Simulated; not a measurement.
How long does HSE06 take for Si22C22H34?

The system is a wire of composition Si22C22H34. A run at the HSE06 level (78 atoms, 1×1×2 k mesh) took 2.0 min, on one NVIDIA H100 GPU and 2 threads of an AMD EPYC 7R13 (Zen 3).

Cell: 78 atoms, edges of 19.400, 19.400 and 7.546 Å, angles of 90°. Single point with forces, populations and analysis of states, computed with an electronic-structure code. Settings: plane waves to 420 eV with PAW; a 1×1×2 k mesh; no spin polarisation. HSE06 took 2.0 min on one NVIDIA H100 GPU and 2 threads of an AMD EPYC 7R13 (Zen 3). Result: gap 4.19 eV, largest force 0.402 eV/Å.

Starting cell: 78 atoms, edges of 19.400, 19.400 and 7.546 Å, angles of 90°. Its atoms' positions may differ from those above. Relaxation of the atoms, computed with an electronic-structure code. Further output: populations and fields on a grid. Settings: plane waves to 420 eV with PAW; a 1×1×3 k mesh; no spin polarisation. PBEsol took 26 s on one NVIDIA H100 GPU and 2 threads of an AMD EPYC 7R13 (Zen 3). Result: gap 3.07 eV.

The HSE06 run was launched with:
    dft run in.yaml --threads 2 --pin off --max-ram 30400MiB --runs-dir r --events-out ev --progress --plain --backend cuda --devices 0, --max-vram 18GiB

Each time is the wall time of a single run on a shared host, where other jobs can slow it. Other jobs may have used the GPU too. The times of the program are those of a development build of December 2026. Gaps lie between the cell's highest filled and lowest empty level on the k mesh. The results hold for the settings shown, and need not be converged.
